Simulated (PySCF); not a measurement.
What KT2 and PBE0 cost for C2H14Si4

C2H14Si4 (SMILES CC[Si]([SiH3])([SiH3])[SiH3]) has 20 atoms, and is taken here as neutral and with spin multiplicity 1. An NMR calculation at the PBE0/pcSseg-1 level (200 basis functions) took 54 s in PySCF, on 1 thread of an Arm Neoverse V1. Every run below took under a minute.

Neighbour distances include: Si–Si 2.34 to 2.35 Å, Si–C 1.90 Å, C–C 1.52 Å, Si–H 1.50 Å. NMR calculations, computed with PySCF 2.14.0 (with in-house routines). Settings: pcSseg-1 (200 functions); density fitting. Each run used 1 thread of an Arm Neoverse V1.

Method  Mean C shielding (ppm)  Mean H shielding (ppm)  HOMO–LUMO gap (eV)  Wall time  Notes
KT2     171.3                   28.42                   5.57                44 s
PBE0    175.1                   28.57                   7.47                54 s       also field gradients and fields on a grid

No cost ratio is given, since the runs differ in settings.

Times are wall-clock times, each measured once on a shared host, where other jobs can slow it. The results hold for the settings shown, and need not be converged.
